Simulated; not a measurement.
# AgAlSe2 at 3 levels of theory: results, times and hardware

The system is a crystal of composition AgAlSe2. A run at the HSE06 level (4 atoms, 6×6×4 k mesh) took 93 s, on 4 threads of an Arm Neoverse V2. Every run below took under five minutes.

Cell: 4 atoms, space group P3m1, edges of 4.051, 4.051 and 6.712 Å, angles of 90°, 90° and 120°, 23.85 Å³ per atom. Single points with forces, stress and bands on a path, computed with an electronic-structure code. Settings: no spin polarisation. Hardware for each run: 4 threads of an Arm Neoverse V2.
- PBE (plane waves to 420 eV with PAW; 12×12×4 mesh): 4.9 s; no gap, pressure 5.0 GPa, largest force 0.254 eV/Å
- r²SCAN (plane waves to 500 eV with PAW; 12×12×4 mesh): 13 s; no gap, pressure 3.3 GPa, largest force 0.027 eV/Å
- HSE06 (plane waves to 420 eV with PAW; 6×6×4 mesh): 93 s; gap 0.08 eV, pressure 3.6 GPa, largest force 0.076 eV/Å

No ratio to PBE is drawn for r²SCAN or HSE06, since the runs differ in settings.

The HSE06 run was launched with `dft run input.yaml --threads 4 --pin off --max-ram 3686MiB --backend cpu --events-out ev --progress --plain --runs-dir out`.

Times are wall-clock times, each measured once on a shared host, where other jobs can slow it. The program was a development build of December 2026, and later builds may differ in speed. Gaps are read on the k mesh, which can miss the band edges. The results hold for the settings shown, and need not be converged.
